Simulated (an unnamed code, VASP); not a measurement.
# How long does G₀W₀+BSE@PBE take for MgO?

The system is a crystal of composition MgO. A run at the G₀W₀+BSE@PBE level (2 atoms, 5×5×5 k mesh) took 1.7 min in VASP, with 1 MPI rank on an AMD EPYC 9R45 (Zen 5). Every run below took under ten minutes.

Cell: 2 atoms, space group F-43m, edges of 3.261 Å, angles of 60°, 12.27 Å³ per atom. Single points, run with VASP 6.6.1. Settings: no spin polarisation.

| Method | Basis | k mesh | Gap (eV) | Lowest direct exciton (eV) | Pressure (GPa) | Wall time | Hardware | Notes |
| --- | --- | --- | --- | --- | --- | --- | --- | --- |
| PBE | PAW (Mg, O), 520 eV | 7×7×7 | 3.46 | – | −0.4 | 9.3 s | 1 MPI rank, Intel Xeon Platinum 8259CL (Cascade Lake) |  |
| B3LYP | PAW (Mg, O), 520 eV | 5×5×5 | 5.57 | – | −2.2 | 73 s | 1 MPI rank, Intel Xeon 6975P-C (Granite Rapids) |  |
| HSE06 | PAW (Mg, O), 520 eV | 5×5×5 | 5.05 | – | −3.9 | 1.7 min | 1 MPI rank, Intel Xeon 6975P-C (Granite Rapids) |  |
| PBE0 | PAW (Mg, O), 520 eV | 5×5×5 | 5.79 | – | −4.0 | 1.8 min | 1 MPI rank, Intel Xeon 6975P-C (Granite Rapids) | also fields on a grid |
| G₀W₀@PBE | PAW (Mg_GW, O_GW), 450 eV | 6×6×6 | 5.59 | – | – | 4.8 min | 1 MPI rank, Intel Xeon Platinum 8175M (Skylake) | 106 bands; screening to 150 eV; PRECFOCK = Fast |
| QSGW@PBE | PAW (Mg_GW, O_GW), 500 eV | 5×5×5 | 7.20 | – | – | 5.7 min | 1 MPI rank, Intel Xeon Platinum 8488C (Sapphire Rapids) | 59 bands; screening to 100 eV; 4 iterations; PRECFOCK = Fast |
| evGW₀@PBEsol | PAW (Mg_GW, O_GW), 450 eV | 5×5×5 | 5.96 | – | – | 2.5 min | 1 MPI rank, Intel Xeon Platinum 8488C (Sapphire Rapids) | 86 bands; screening to 100 eV; 4 iterations; PRECFOCK = Fast |
| G₀W₀+BSE@PBE | PAW (Mg_GW, O_GW), 450 eV | 5×5×5 | 5.54 | 4.52 | – | 1.7 min | 1 MPI rank, AMD EPYC 9R45 (Zen 5) | 63 bands; screening to 150 eV; BSE over 3 filled and 6 empty bands; PRECFOCK = Fast in GW |

No ratio to PBE is drawn for the higher levels, since the runs differ in hardware and settings. The 5.59 eV of G₀W₀@PBE is a quasiparticle gap; its starting point has 3.46 eV. The exciton of G₀W₀+BSE@PBE is to be compared with that run's direct quasiparticle gap of 5.54 eV. The times of B3LYP, HSE06 and PBE0 include a first step with PBE, which took 1.7 s, 2.5 s and 2.5 s. Of the 1.7 min for G₀W₀+BSE@PBE, the GW step itself took 54 s and the BSE step took 40 s. A busy host probably lengthened the runs of HSE06 and PBE0.

The starting cell is the same as above. Relaxations of cell and atoms, computed with the unnamed code. Settings: no spin polarisation.

| Method | Basis | k mesh | Relaxed volume (Å³/atom) | Gap (eV) | Notes |
| --- | --- | --- | --- | --- | --- |
| BLYP-D3(BJ) | PAW, 420 eV | 10×10×10 | 11.72 | 4.01 | also fields on a grid |
| r²SCAN-D3(BJ) | PAW, 500 eV | 10×10×10 | 11.74 | 4.41 |  |
| HF | PAW, 420 eV | 5×5×5 | 11.75 | 13.87 |  |
| PBEsol0 | PAW, 420 eV | 5×5×5 | 11.67 | 5.99 |  |

No ratio to BLYP-D3(BJ) is drawn for r²SCAN-D3(BJ) or PBEsol0, since the runs differ in hardware or settings.

Each step of the G₀W₀+BSE@PBE run was launched with `mpirun -np 1 vasp_std > vasp.out`.

Each time is the wall time of a single run on a host shared with other jobs, which makes it rough. The unnamed code was a development build of December 2026. Gaps are read on the k mesh, which can miss the band edges. The results hold for the settings shown, and need not be converged.
